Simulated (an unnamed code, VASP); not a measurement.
# LiPdB3: results and run times by method

The system is a crystal of composition LiPdB3. A run at the r²SCAN level (10 atoms, 4×4×4 k mesh) finished in 6.3 min in VASP, with 1 MPI rank on an Intel Xeon Platinum 8488C (Sapphire Rapids).

Cell: 10 atoms, space group I4mm, edges of 5.065, 5.065 and 5.210 Å, angles of 90°, 60.9° and 90°, 11.68 Å³ per atom. Single point with forces, stress and populations, computed with VASP 6.6.1. Settings: plane waves to 520 eV with PAW (B, Li_sv, Pd); a 4×4×4 k mesh; spin-polarised. r²SCAN took 6.3 min with 1 MPI rank on an Intel Xeon Platinum 8488C (Sapphire Rapids). Result: no gap, largest force 2.848 eV/Å.

The forces show that the atoms are well away from equilibrium. The time of r²SCAN includes a first step with PBE, which took 84 s.

Another cell: 5 atoms, space group I4mm, edges of 3.535, 3.535 and 5.143 Å, angles of 69.9°, 69.9° and 90°, 11.24 Å³ per atom. Single point with forces, stress and fields on a grid, computed with the unnamed code. Settings: plane waves to 420 eV with PAW; a 6×6×6 k mesh; no spin polarisation; PBEsol. Result: no gap, pressure −24.6 GPa, largest force 2.974 eV/Å.

The forces show that the atoms are well away from equilibrium.

Each step of the r²SCAN run was launched with `mpirun -np 1 vasp_std > vasp.out`.

Each time is the wall time of a single run on a host shared with other jobs, which makes it rough. The unnamed code was a development build of December 2026. The results hold for the settings shown, and need not be converged.
